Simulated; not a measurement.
# What PBE and CCSD(T) cost for CH2BLiO

CH2BLiO has 6 atoms, and is taken here as neutral and with spin multiplicity 1. A run at the CCSD(T)/def2-TZVPP level (140 basis functions) took 21 s, on 2 threads of an Arm Neoverse N1. Every run below took under a minute.

Neighbour distances: C–O 1.17 Å, B–C 1.44 Å, Li–B 2.14 Å, B–H 1.20 Å. Single points, computed with an electronic-structure code. Settings: def2-TZVPP (140 functions). Each one ran with 2 threads of an Arm Neoverse N1.

| Method | Energy (hartree) | Correlation energy (hartree) | HOMO–LUMO gap (eV) | Wall time | Notes |
| --- | --- | --- | --- | --- | --- |
| PBE-D4 | −146.75752 | – | – | 1.9 s |  |
| r²SCAN-D4 | −146.86354 | – | – | 3.9 s |  |
| B3LYP-D4 | −146.96379 | – | – | 2.7 s |  |
| PBE0-D4 | −146.76072 | – | 3.44 | 2.3 s |  |
| ωB97M-V | −146.88452 | – | – | 8.5 s |  |
| CCSD(T) | −146.63887 | −0.58408 | – | 21 s | 3 frozen orbitals |

On like hardware and at like settings, r²SCAN-D4 took about 2.0 times as long as PBE-D4, ωB97M-V about 4.4 times and CCSD(T) about 11 times.

The CCSD(T) run was launched with `dft run in.yaml --threads 2 --pin off --events-out ev --progress --plain --max-ram 4352MiB`.

Times are wall-clock times, each measured once on a host shared with other jobs, which makes it rough. The times of the program are those of a development build of December 2026. Unless noted, its times include a search for a lower state from other starts. Results belong to these settings; their convergence is not shown here.
